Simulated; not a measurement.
# The cost of calculations on CH2BClSi

CH2BClSi has 6 atoms, and is taken here as neutral and with spin multiplicity 1. A run at the r²SCAN-D4/def2-SVP level (74 basis functions) needed 2.0 s, on 1 thread of an Arm Neoverse V2. Every run below took under ten seconds.

Neighbour distances: B–Si 1.89 Å, B–C 1.37 Å, C–H 1.07 to 1.20 Å. No bond of normal length joins CH2BSi and Cl, which come within 1.73 Å. Single points, run with an electronic-structure code. Hardware for each run: 1 thread of an Arm Neoverse V2.
- r²SCAN-D4 (def2-SVP, 74 functions; no search from other starts): 2.0 s; energy −813.27632 hartree
- HF (STO-3G, 30 functions): 0.14 s; energy −802.85635 hartree

No ratio is drawn from the two times, since the runs differ in settings.

The r²SCAN-D4/def2-SVP run was launched with `dft run input.yaml --threads 1 --pin off --max-ram 2610MiB --events-out events.jsonl --progress --plain --runs-dir runs`.

Each time is the wall time of a single run on a host shared with other jobs, which makes it rough. The program was a development build of December 2026, and later builds may differ in speed. Unless noted, its times include a search for a lower state from other starts. The results hold for the settings shown, and need not be converged.
